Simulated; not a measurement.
# How long does CCSD(T) take for C4H5FN2Si?

C4H5FN2Si (SMILES Fc1ccnc([SiH3])n1) has 13 atoms, and is taken here as neutral and with spin multiplicity 1. A run at the CCSD(T)/def2-SVP level (141 basis functions) finished in 32 s, on 2 threads of an Intel Xeon Platinum 8488C (Sapphire Rapids). Every run below took under a minute.

Neighbour distances include: Si–C 1.90 Å, C–F 1.32 Å, C–N 1.31 to 1.34 Å, C–C 1.39 Å. Single points, run with an electronic-structure code. Hardware for each run: 2 threads of an Intel Xeon Platinum 8488C (Sapphire Rapids).

| Method | Basis | Energy (hartree) | Correlation energy (hartree) | Wall time | Notes |
| --- | --- | --- | --- | --- | --- |
| MP2 | def2-TZVPP (329 functions) | −653.16704 | −1.37165 | 14 s | 12 frozen orbitals |
| CCSD(T) | def2-SVP (141 functions) | −652.46119 | −1.19064 | 32 s | 12 frozen orbitals |

No cost ratio is given, since the runs differ in settings.

Another geometry was used too. Neighbour distances include: Si–C 1.90 Å, C–F 1.34 Å, C–N 1.31 to 1.33 Å, C–C 1.39 Å. Single point, computed with an electronic-structure code. Settings: def2-SVP (141 functions); no search from other starts. r²SCAN-D4 took 2.1 s on 2 threads of an Intel Xeon Platinum 8488C (Sapphire Rapids). Result: energy −653.67729 hartree, HOMO–LUMO gap 4.12 eV.

The CCSD(T)/def2-SVP run was launched with `dft run input.yaml --threads 2 --pin off --max-ram 5220MiB --events-out events.jsonl --progress --plain --runs-dir runs`.

Each time is the wall time of a single run on a shared host, where other jobs can slow it. The times of the program are those of a development build of December 2026. Unless noted, its times include a search for a lower state from other starts. The results hold for the settings shown, and need not be converged.
